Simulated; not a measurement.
# Timings for C2H4F2N2: PBE, CCSD(T) and more

C2H4F2N2 (SMILES FC1(F)NCN1) has 10 atoms, and is taken here as neutral and with spin multiplicity 1. A run at the CCSD(T)/def2-TZVPP level (242 basis functions) needed 3.5 min, on 4 threads of an Arm Neoverse V1.

Neighbour distances: C–F 1.35 Å, C–N 1.42 to 1.47 Å, N–H 1.01 Å, C–H 1.09 Å. Single points, computed with an electronic-structure code. Hardware for each run: 4 threads of an Arm Neoverse V1.

| Method | Basis | Energy (hartree) | Correlation energy (hartree) | HOMO–LUMO gap (eV) | Dipole (D) | Wall time | Notes |
| --- | --- | --- | --- | --- | --- | --- | --- |
| PBE-D4 | def2-TZVPP (242 functions) | −387.54426 | – | 6.46 | 2.51 | 2.3 s | also forces |
| r²SCAN-D4 | def2-TZVPP (242 functions) | −387.76437 | – | 7.54 | 2.59 | 4.0 s | also forces |
| PBE0-D4 | def2-TZVPP (242 functions) | −387.55290 | – | 8.78 | – | 2.6 s |  |
| ωB97M-V | def2-TZVPP (242 functions) | −387.83794 | – | 12.56 | 2.66 | 10 s | also forces |
| ωB97X-V | def2-TZVPP (242 functions) | −387.83050 | – | 13.14 | – | 7.0 s |  |
| B2PLYP | def2-TZVPP (242 functions) | −387.68838 | – | – | – | 5.5 s | 6 frozen orbitals |
| MP2 | def2-QZVPP (462 functions) | −387.32093 | −1.32684 | – | – | 22 s | 6 frozen orbitals |
| CCSD(T) | def2-TZVPP (242 functions) | −387.27205 | −1.29482 | – | – | 3.5 min | 6 frozen orbitals |

At the same numerical settings on the same kind of machine, r²SCAN-D4/def2-TZVPP took about 1.7 times as long as PBE-D4/def2-TZVPP, and ωB97M-V/def2-TZVPP about 4.3 times. No ratio to PBE-D4/def2-TZVPP is drawn for the other higher levels, since the runs differ in settings.

The CCSD(T)/def2-TZVPP run was launched with `dft run in.yaml --threads 4 --pin off --events-out ev --progress --plain --max-ram 10444MiB`.

Times are wall-clock times, each measured once on a shared host, where other jobs can slow it. The times of the program are those of a development build of December 2026. Unless noted, its times include a search for a lower state from other starts. The results hold for the settings shown, and need not be converged.
